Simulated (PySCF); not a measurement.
# SmPH3: results and run times by method

SmPH3 has 5 atoms, and is taken here with a charge of +2 and with spin multiplicity 1. A run at the TPSSh level (64 basis functions) needed 2.5 s in PySCF, on 2 threads of an Arm Neoverse V1, building on an earlier run.

Neighbour distances: Sm–P 3.16 Å, P–H 1.42 Å. Single points with forces, computed with PySCF 2.14.0. Settings: Sm lcecp-0-SVP with ECP52, P def2-SVP, H def2-SVP (64 functions); density fitting; 6 f electrons in the core, outside the multiplicity; started from an earlier run. Hardware for each run: 2 threads of an Arm Neoverse V1.
- PBE: 2.1 s; energy −371.14178 hartree, HOMO–LUMO gap 4.40 eV
- TPSSh: 2.5 s; energy −371.33597 hartree, HOMO–LUMO gap 5.44 eV

No cost ratio is given, because of a start from an earlier run.

The TPSSh run was launched with `OMP_NUM_THREADS=2 python run.py`.

Each time is the wall time of a single run on a host shared with other jobs, which makes it rough. The results hold for the settings shown, and need not be converged.
